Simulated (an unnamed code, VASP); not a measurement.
# Timings for Zn2AsP3: r²SCAN

The system is a crystal of composition Zn2AsP3. A relaxation of cell and atoms at the r²SCAN+rVV10 level (6 atoms, 10×10×10 k mesh) finished in 3.1 min in the unnamed code, on 2 threads of an AMD EPYC 7R13 (Zen 3).

Starting cell: 6 atoms, space group Immm, edges of 7.860 Å, angles of 161°, 143.6° and 41.4°, 15.61 Å³ per atom. Relaxation of cell and atoms, run with the unnamed code. Settings: plane waves to 500 eV with PAW; a 10×10×10 k mesh; no spin polarisation. r²SCAN+rVV10 took 3.1 min on 2 threads of an AMD EPYC 7R13 (Zen 3). Result: relaxed volume 15.83 Å³/atom, no gap.

The cell is the same as at the start above. Single point with forces and stress, run with VASP 6.6.1. Settings: plane waves to 500 eV with PAW (As, P, Zn); an 8×8×8 k mesh; no spin polarisation; PBEsol. Result: no gap, pressure 0.3 GPa.

The r²SCAN+rVV10 run was launched with `dft run input.yaml --threads 2 --pin off --max-ram 29491MiB --backend cpu --events-out ev --progress --plain --runs-dir out`.

Times are wall-clock times, each measured once on a shared host, where other jobs can slow it. The times of the unnamed code are those of a development build of December 2026. Results belong to these settings; their convergence is not shown here.
